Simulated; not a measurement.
# The cost of calculations on CH3ClFInSn

CH3ClFInSn has 8 atoms, and is taken here as neutral and with spin multiplicity 1. A run at the r²SCAN-D4/def2-SVP level (113 basis functions) finished in 2.1 s, on 2 threads of an Intel Xeon at 2.7 GHz.

Neighbour distances: Sn–Cl 2.36 Å, In–F 2.05 Å, Sn–C 2.28 Å, C–H 1.09 to 1.10 Å. No bond of normal length joins CH3ClSn and InF, which come within 2.98 Å. Single points, computed with an electronic-structure code. Hardware for each run: 2 threads of an Intel Xeon at 2.7 GHz.

| Method | Basis | Energy (hartree) | Wall time | Notes |
| --- | --- | --- | --- | --- |
| r²SCAN-D4 | def2-SVP (113 functions) | −1004.27986 | 2.1 s | no search from other starts; core potential |
| HF | STO-3G (76 functions) | −12237.94795 | 2.3 s |  |

No ratio is drawn from the two times, since the runs differ in settings.

The r²SCAN-D4/def2-SVP run was launched with `dft run input.yaml --threads 2 --pin off --max-ram 4350MiB --events-out events.jsonl --progress --plain --runs-dir runs`.

Times are wall-clock times, each measured once on a shared host, where other jobs can slow it. The program was a development build of December 2026, and later builds may differ in speed. Unless noted, its times include a search for a lower state from other starts. Results belong to these settings; their convergence is not shown here.
